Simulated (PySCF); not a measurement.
# Timings for C6H12O: BHandHLYP and PBE0

C6H12O (SMILES OCCC1CCC1) has 19 atoms, and is taken here as neutral and with spin multiplicity 1. An NMR calculation at the PBE0/pcSseg-1 level (179 basis functions) finished in 33 s in PySCF, on 1 thread of an Arm Neoverse V1. Every run below took under a minute.

Neighbour distances: C–O 1.41 Å, C–C 1.52 to 1.54 Å, O–H 0.96 Å, C–H 1.09 to 1.10 Å. NMR calculations, run with PySCF 2.14.0 (with in-house routines). Settings: density fitting. Each one ran with 1 thread of an Arm Neoverse V1.

| Method | Basis | Mean C shielding (ppm) | Mean H shielding (ppm) | HOMO–LUMO gap (eV) | Wall time | Notes |
| --- | --- | --- | --- | --- | --- | --- |
| BHandHLYP | pcSseg-0 (87 functions) | 159.8 | 31.49 | 11.69 | 17 s |  |
| PBE0 | pcSseg-1 (179 functions) | 151.1 | 29.67 | 8.91 | 33 s | also field gradients and fields on a grid |

No ratio is drawn from the two times, since the runs differ in settings.

Times are wall-clock times, each measured once on a host shared with other jobs, which makes it rough. The results hold for the settings shown, and need not be converged.
